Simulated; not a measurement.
# What B3LYP and PBE0 cost for BH3Cl

BH3Cl has 5 atoms, and is taken here as neutral and with spin multiplicity 2. A geometry optimisation at the PBE0-D4/def2-SVP level (47 basis functions) needed 5.3 s, on 1 thread of an Intel Xeon 6975P-C (Granite Rapids). Every run below took under ten seconds.

Neighbour distances at the start: B–Cl 1.73 Å, B–H 1.19 Å, H–H 0.71 Å. No bond of normal length joins BHCl and H2, which come within 2.40 Å. Geometry optimisation, run with an electronic-structure code. Settings: 6-31G* (40 functions); unrestricted. B3LYP-D4 took 4.4 s on 1 thread of an Intel Xeon 6975P-C (Granite Rapids). Result: energy −486.77270 hartree, dipole 0.63 D.

Neighbour distances at the start: B–Cl 1.72 Å, B–H 1.21 Å, H–H 0.72 Å. No bond of normal length joins BHCl and H2, which come within 2.40 Å. Geometry optimisation, run with an electronic-structure code. Settings: def2-SVP (47 functions); unrestricted. PBE0-D4 took 5.3 s on 1 thread of an Intel Xeon 6975P-C (Granite Rapids). Result: energy −486.40616 hartree, dipole 0.65 D.

The PBE0-D4/def2-SVP run was launched with `dft run input.yaml --threads 1 --pin off --max-ram 2048MiB --backend cpu --events-out ev --progress --plain --runs-dir out`.

Times are wall-clock times, each measured once on a shared host, where other jobs can slow it. The program was a development build of December 2026, and later builds may differ in speed. Unless noted, its times include a search for a lower state from other starts. Results belong to these settings; their convergence is not shown here.
